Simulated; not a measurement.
# Timings for HfB2N4: PBE and r²SCAN

The system is a crystal of composition HfB2N4. A run at the r²SCAN level (7 atoms, 10×8×8 k mesh) needed 17 s, on 1 thread of an AMD EPYC 9R45 (Zen 5). Every run below took under five minutes.

Cell: 7 atoms, space group Amm2, edges of 2.945, 4.910 and 4.910 Å, angles of 124.5°, 90° and 90°, 8.36 Å³ per atom. Single points with forces and stress, run with an electronic-structure code. Settings: a 10×8×8 k mesh; no spin polarisation. Each one ran with 1 thread of an AMD EPYC 9R45 (Zen 5).
- PBE (plane waves to 420 eV with PAW; also bands on a path, DOS, Bader charges, populations and fields on a grid): 83 s; gap 1.16 eV, pressure 0.0 GPa, largest force 0.003 eV/Å
- r²SCAN (plane waves to 500 eV with PAW): 17 s; gap 1.45 eV, pressure −4.5 GPa, largest force 0.117 eV/Å

No cost ratio is given, since the runs differ in settings.

The r²SCAN run was launched with `dft run input.yaml --threads 1 --pin off --max-ram 2560MiB --backend cpu --events-out ev --progress --plain --runs-dir out`.

Each time is the wall time of a single run on a host shared with other jobs, which makes it rough. The times of the program are those of a development build of December 2026. Gaps are read on the k mesh, which can miss the band edges. The results hold for the settings shown, and need not be converged.
